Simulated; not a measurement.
# Si2H3S at 3 levels of theory: results, times and hardware

Si2H3S (SMILES [SiH3][Si]#[S+]) has 6 atoms, and is taken here with a charge of +1 and with spin multiplicity 1. A run at the CCSD(T)/def2-TZVP level (129 basis functions) took 17 s, on 1 thread of an Intel Xeon at 2.5 GHz (Skylake/Cascade Lake).

Neighbour distances: Si–S 1.97 Å, Si–Si 2.36 Å, Si–H 1.47 Å. Single points, run with an electronic-structure code. Hardware for each run: 1 thread of an Intel Xeon at 2.5 GHz (Skylake/Cascade Lake).
- r²SCAN-D4 (def2-SVP, 69 functions; no search from other starts): 2.7 s; energy −978.28976 hartree
- HF (STO-3G, 30 functions): 0.27 s; energy −965.93136 hartree

No cost ratio is given, since the runs differ in settings.

Another geometry was used too. Neighbour distances: Si–S 1.91 Å, Si–Si 2.43 Å, Si–H 1.48 Å. Single point, run with an electronic-structure code. Settings: def2-TZVP (129 functions). CCSD(T) (15 frozen orbitals) took 17 s on 1 thread of an Intel Xeon at 2.5 GHz (Skylake/Cascade Lake). Result: energy −977.33450 hartree, correlation energy −0.43556 hartree.

The CCSD(T)/def2-TZVP run was launched with `dft run input.yaml --threads 1 --pin off --max-ram 2610MiB --events-out events.jsonl --progress --plain --runs-dir runs`.

Each time is the wall time of a single run on a shared host, where other jobs can slow it. The program was a development build of December 2026, and later builds may differ in speed. Unless noted, its times include a search for a lower state from other starts. Results belong to these settings; their convergence is not shown here.
